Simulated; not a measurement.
# Timings for C2H8AlB: HF and r²SCAN

C2H8AlB (SMILES [BH3-][Al+][CH2]C) has 12 atoms, and is taken here as neutral and with spin multiplicity 1. A run at the r²SCAN-D4/def2-SVP level (100 basis functions) needed 1.9 s, on 1 thread of an Intel Xeon 6975P-C (Granite Rapids). Every run below took under ten seconds.

Neighbour distances include: Al–C 2.04 Å, Al–B 2.02 Å, C–C 1.55 Å, C–H 1.09 to 1.11 Å. Single points, run with an electronic-structure code. Each one ran with 1 thread of an Intel Xeon 6975P-C (Granite Rapids).
- r²SCAN-D4 (def2-SVP, 100 functions; no search from other starts): 1.9 s; energy −347.99678 hartree
- HF (STO-3G, 32 functions): 0.16 s; energy −342.83396 hartree

No ratio is drawn from the two times, since the runs differ in settings.

The r²SCAN-D4/def2-SVP run was launched with `dft run input.yaml --threads 1 --pin off --max-ram 2610MiB --events-out events.jsonl --progress --plain --runs-dir runs`.

Times are wall-clock times, each measured once on a host shared with other jobs, which makes it rough. The program was a development build of December 2026, and later builds may differ in speed. Unless noted, its times include a search for a lower state from other starts. Results belong to these settings; their convergence is not shown here.
